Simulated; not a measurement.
# Timings for C5H6F2: PBE, CCSD(T) and more

C5H6F2 has 13 atoms, and is taken here with a charge of +1 and with spin multiplicity 2. A run at the CCSD(T)/def2-TZVPP level (301 basis functions) needed 62 s, on one NVIDIA H100 GPU and 2 threads of an AMD EPYC 7R13 (Zen 3).

Neighbour distances: C–F 1.33 to 1.40 Å, C–C 1.32 to 1.54 Å, C–H 1.08 to 1.10 Å. Single points, run with an electronic-structure code. Settings: unrestricted. Hardware for each run: one NVIDIA H100 GPU and 2 threads of an AMD EPYC 7R13 (Zen 3).

| Method | Basis | Energy (hartree) | Correlation energy (hartree) | Wall time | Notes |
| --- | --- | --- | --- | --- | --- |
| PBE-D4 | def2-TZVPP (301 functions) | −393.17966 | – | 13 s |  |
| r²SCAN-D4 | def2-TZVPP (301 functions) | −393.41897 | – | 12 s |  |
| B3LYP-D4 | def2-TZVPP (301 functions) | −393.62704 | – | 9.0 s |  |
| PBE0-D4 | def2-TZVPP (301 functions) | −393.19574 | – | 7.0 s |  |
| ωB97M-V | def2-TZVPP (301 functions) | −393.47587 | – | 38 s |  |
| MP2 | def2-QZVPP (579 functions) | −392.89155 | −1.34948 | 11 s | 7 frozen orbitals |
| CCSD(T) | def2-TZVPP (301 functions) | −392.87183 | −1.34656 | 62 s | 7 frozen orbitals |

No ratio to PBE-D4/def2-TZVPP is drawn for the higher levels, because of different settings or searches for a lower state.

The CCSD(T)/def2-TZVPP run was launched with `dft run in.yaml --threads 2 --pin off --events-out ev --progress --plain --max-ram 32768MiB --backend cuda --devices 0, --max-vram 18GiB`.

Times are wall-clock times, each measured once on a host shared with other jobs, which makes it rough. Other jobs may have used the GPU too. The times of the program are those of a development build of December 2026. Unless noted, its times include a search for a lower state from other starts. The results hold for the settings shown, and need not be converged.
